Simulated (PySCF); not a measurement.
# Timings for CH4AsN: RPA@PBE and G₀W₀@PBE0

The system is CH4AsN in a periodic box. A run at the G₀W₀@PBE0 level (7 atoms, 1×1×1 k mesh) took 73 s in PySCF, on 2 threads of an Intel Xeon at 2.7 GHz, building on an earlier run. Every run below took under five minutes.

Cell: 7 atoms, edges of 13.000, 12.000 and 12.000 Å, angles of 90°. Single points, computed with PySCF 2.14.0. Settings: Gaussian basis pob-tzvp-rev2 (all-electron); a 1×1×1 k mesh; no spin polarisation; integrals read from an earlier run. Hardware for each run: 2 threads of an Intel Xeon at 2.7 GHz.
- RPA@PBE (11 frozen bands; time includes a second solve with a finite-size correction): 63 s; correlation energy −3.639 eV/atom
- G₀W₀@PBE0 (11 frozen bands): 73 s; gap 11.09 eV

No cost ratio is given, because of a start from an earlier run. The 11.09 eV of G₀W₀@PBE0 is a quasiparticle gap; its starting point has 6.81 eV.

The G₀W₀@PBE0 run was launched with `OMP_NUM_THREADS=2 python -u run.py > log`.

Each time is the wall time of a single run on a host shared with other jobs, which makes it rough. Gaps lie between the cell's highest filled and lowest empty level on the k mesh. The results hold for the settings shown, and need not be converged.
